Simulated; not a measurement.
# CH4BCl3: results and run times by method

CH4BCl3 has 9 atoms, and is taken here as neutral and with spin multiplicity 1. A run at the CCSD(T)/def2-TZVPP level (244 basis functions) finished in 2.3 min, on 4 threads of an Arm Neoverse V1. Every run below took under five minutes.

Neighbour distances: B–Cl 1.74 Å, C–H 1.09 Å. No bond of normal length joins BCl3 and CH4, which come within 3.15 Å. The geometry need not be a minimum. Single points, computed with an electronic-structure code. Hardware for each run: 4 threads of an Arm Neoverse V1.

| Method | Basis | Energy (hartree) | Correlation energy (hartree) | HOMO–LUMO gap (eV) | Wall time | Notes |
| --- | --- | --- | --- | --- | --- | --- |
| LDA | def2-TZVPP (244 functions) | −1441.01333 | – | – | 1.2 s |  |
| PBE-D4 | def2-TZVPP (244 functions) | −1445.49413 | – | – | 1.9 s |  |
| B97M-V | def2-TZVPP (244 functions) | −1445.81213 | – | – | 9.0 s |  |
| r²SCAN-D4 | def2-TZVPP (244 functions) | −1446.02199 | – | – | 4.2 s |  |
| HF | STO-3G (41 functions) | −1427.95415 | – | – | 0.15 s |  |
| B3LYP-D4 | def2-TZVPP (244 functions) | −1446.21710 | – | – | 2.7 s |  |
| PBE0-D4 | def2-TZVPP (244 functions) | −1445.61859 | – | 7.40 | 3.2 s |  |
| ωB97M-V | def2-TZVPP (244 functions) | −1446.04534 | – | – | 8.5 s |  |
| PBE-QIDH | def2-TZVPP (244 functions) | −1445.35562 | – | – | 4.9 s | 17 frozen orbitals |
| MP2 | def2-QZVPP (444 functions) | −1444.54562 | −0.93899 | – | 18 s | 17 frozen orbitals |
| RPA@PBE | def2-TZVPP (244 functions) | −1444.94868 | −1.43809 | – | 4.7 s | 17 frozen orbitals |
| CCSD(T) | def2-TZVPP (244 functions) | −1444.53133 | −0.96558 | – | 2.3 min | 17 frozen orbitals |

On like hardware and at like settings, PBE-QIDH/def2-TZVPP took about 2.5 times as long as PBE-D4/def2-TZVPP, RPA@PBE/def2-TZVPP about 2.4 times and CCSD(T)/def2-TZVPP about 72 times. No ratio to PBE-D4/def2-TZVPP is drawn for MP2/def2-QZVPP, since the runs differ in settings.

The CCSD(T)/def2-TZVPP run was launched with `dft run in.yaml --threads 4 --pin off --events-out ev --progress --plain --max-ram 9574MiB`.

Times are wall-clock times, each measured once on a shared host, where other jobs can slow it. The times of the program are those of a development build of December 2026. Unless noted, its times include a search for a lower state from other starts. The results hold for the settings shown, and need not be converged.
